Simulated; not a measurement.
# Timings for C5H5N3S: HF and r²SCAN

C5H5N3S (SMILES CC(=S)c1cncnn1) has 14 atoms, and is taken here as neutral and with spin multiplicity 1. A run at the r²SCAN-D4/def2-SVP level (155 basis functions) needed 2.4 s, on 4 threads of an Arm Neoverse V1. Every run below took under ten seconds.

Neighbour distances include: C–S 1.63 Å, N–N 1.28 Å, C–N 1.31 to 1.33 Å, C–C 1.42 to 1.49 Å. Single points, run with an electronic-structure code. Hardware for each run: 4 threads of an Arm Neoverse V1.

| Method | Basis | Energy (hartree) | Wall time | Notes |
| --- | --- | --- | --- | --- |
| r²SCAN-D4 | def2-SVP (155 functions) | −755.29525 | 2.4 s | no search from other starts |
| HF | STO-3G (54 functions) | −744.20741 | 0.34 s |  |

No cost ratio is given, since the runs differ in settings.

The r²SCAN-D4/def2-SVP run was launched with `dft run input.yaml --threads 4 --pin off --max-ram 7830MiB --events-out events.jsonl --progress --plain --runs-dir runs`.

Each time is the wall time of a single run on a shared host, where other jobs can slow it. The times of the program are those of a development build of December 2026. Unless noted, its times include a search for a lower state from other starts. The results hold for the settings shown, and need not be converged.
